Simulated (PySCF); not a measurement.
C2H3CsP at 2 levels of theory: results, times and hardware

C2H3CsP has 7 atoms, and is taken here with a charge of +1 and with spin multiplicity 1. A run at the ωB97X-D3(BJ)/def2-TZVP level (146 basis functions) took 6.0 s in PySCF, on 1 thread of an Intel Xeon Platinum 8259CL (Cascade Lake).

Neighbour distances: Cs–P 3.69 Å, C–P 1.55 Å, C–C 1.45 Å, C–H 1.10 Å. Single points, computed with PySCF 2.14.0 (with in-house routines). Settings: density fitting; core potential. Hardware for each run: 1 thread of an Intel Xeon Platinum 8259CL (Cascade Lake).

Method        Basis                      Energy (hartree)  HOMO–LUMO gap (eV)  Wall time
BHandHLYP     def2-SVP (85 functions)    −439.05317        7.68                2.4 s
ωB97X-D3(BJ)  def2-TZVP (146 functions)  −439.44207        10.02               6.0 s

No cost ratio is given, since the runs differ in settings.

Each time is the wall time of a single run on a shared host, where other jobs can slow it. The results hold for the settings shown, and need not be converged.
